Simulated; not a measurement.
# C4H6F4: results and run times by method

C4H6F4 (SMILES CCC(F)C(F)(F)F) has 14 atoms, and is taken here as neutral and with spin multiplicity 1. A run at the CCSD(T)/def2-SVP level (142 basis functions) finished in 2.0 min, on 2 threads of an Intel Xeon at 2.5 GHz (Skylake/Cascade Lake).

Neighbour distances: C–F 1.33 to 1.37 Å, C–C 1.51 to 1.52 Å, C–H 1.10 Å. Single points, computed with an electronic-structure code. Hardware for each run: 2 threads of an Intel Xeon at 2.5 GHz (Skylake/Cascade Lake).
- MP2 (def2-TZVPP, 332 functions; 8 frozen orbitals): 36 s; energy −554.63707 hartree, correlation energy −1.66217 hartree
- CCSD(T) (def2-SVP, 142 functions; 8 frozen orbitals): 2.0 min; energy −553.66919 hartree, correlation energy −1.36529 hartree

No ratio is drawn from the two times, since the runs differ in settings.

Another geometry was used too. Neighbour distances: C–F 1.33 to 1.37 Å, C–C 1.52 to 1.54 Å, C–H 1.09 to 1.10 Å. Single point, run with an electronic-structure code. Settings: def2-SVP (142 functions); no search from other starts. r²SCAN-D4 took 5.4 s on 2 threads of an Intel Xeon at 2.5 GHz (Skylake/Cascade Lake). Result: energy −554.74031 hartree, HOMO–LUMO gap 9.55 eV.

The CCSD(T)/def2-SVP run was launched with `dft run input.yaml --threads 2 --pin off --max-ram 5220MiB --events-out events.jsonl --progress --plain --runs-dir runs`.

Each time is the wall time of a single run on a host shared with other jobs, which makes it rough. The program was a development build of December 2026, and later builds may differ in speed. Unless noted, its times include a search for a lower state from other starts. The results hold for the settings shown, and need not be converged.
